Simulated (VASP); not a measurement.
# Sc2Ga4S at 2 levels of theory: results, times and hardware

The system is a crystal of composition Sc2Ga4S. A run at the r²SCAN level (7 atoms, 8×8×4 k mesh) took 12 min in VASP, with 1 MPI rank on an Intel Xeon (Emerald Rapids).

Cell: 7 atoms, space group P4/mmm, edges of 3.847, 3.847 and 9.023 Å, angles of 90°, 19.08 Å³ per atom. Single points with forces and stress, computed with VASP 6.6.1. Settings: an 8×8×4 k mesh; no spin polarisation.

| Method | Basis | Gap (eV) | Pressure (GPa) | Largest force (eV/Å) | Wall time | Hardware |
| --- | --- | --- | --- | --- | --- | --- |
| PBE | PAW (Ga_d, S, Sc_sv), 520 eV | none | 0.1 | 0.002 | 10 min | 1 MPI rank, Intel Xeon Platinum 8259CL (Cascade Lake) |
| r²SCAN | PAW (Ga_d, S, Sc_sv), 550 eV | none | −1.5 | 0.035 | 12 min | 1 MPI rank, Intel Xeon (Emerald Rapids) |

No ratio is drawn from the two times, since the runs differ in hardware and settings. The time of r²SCAN includes a first step with PBE, which took 3.2 min.

Each step of the r²SCAN run was launched with `mpirun -np 1 vasp_std > vasp.out`.

Times are wall-clock times, each measured once on a host shared with other jobs, which makes it rough. Results belong to these settings; their convergence is not shown here.
